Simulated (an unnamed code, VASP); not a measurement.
# Ge63Si at 2 levels of theory: results, times and hardware

The system is a supercell of composition Ge63Si. A run at the HSE06 level (64 atoms, 1×1×1 shifted k mesh) needed 59 s in the unnamed code, on one NVIDIA GB300 GPU and 8 threads of an Arm Neoverse V2.

Cell: 64 atoms, edges of 11.351 Å, angles of 90°, 22.85 Å³ per atom. Single point with forces, populations and analysis of states, run with the unnamed code. Settings: plane waves to 420 eV with PAW; a 1×1×1 shifted k mesh; no spin polarisation; symmetry off. HSE06 took 59 s on one NVIDIA GB300 GPU and 8 threads of an Arm Neoverse V2. Result: largest force 0.034 eV/Å.

At one k point in this cell, the results of HSE06 may be off.

The cell is the same as above. Single point with forces and stress, run with VASP 6.6.1. Settings: plane waves to 410 eV with PAW (Ge_d, Si); a 1×1×1 shifted k mesh; no spin polarisation; symmetry off. PBEsol result: pressure −0.7 GPa, largest force 0.032 eV/Å.

The HSE06 run was launched with `dft run in.yaml --threads 8 --pin off --max-ram 118750MiB --runs-dir r --events-out ev --progress --plain --backend cuda --devices 0,`.

Times are wall-clock times, each measured once on a shared host, where other jobs can slow it. Other jobs may have used the GPU too. The times of the unnamed code are those of a development build of December 2026. The results hold for the settings shown, and need not be converged.
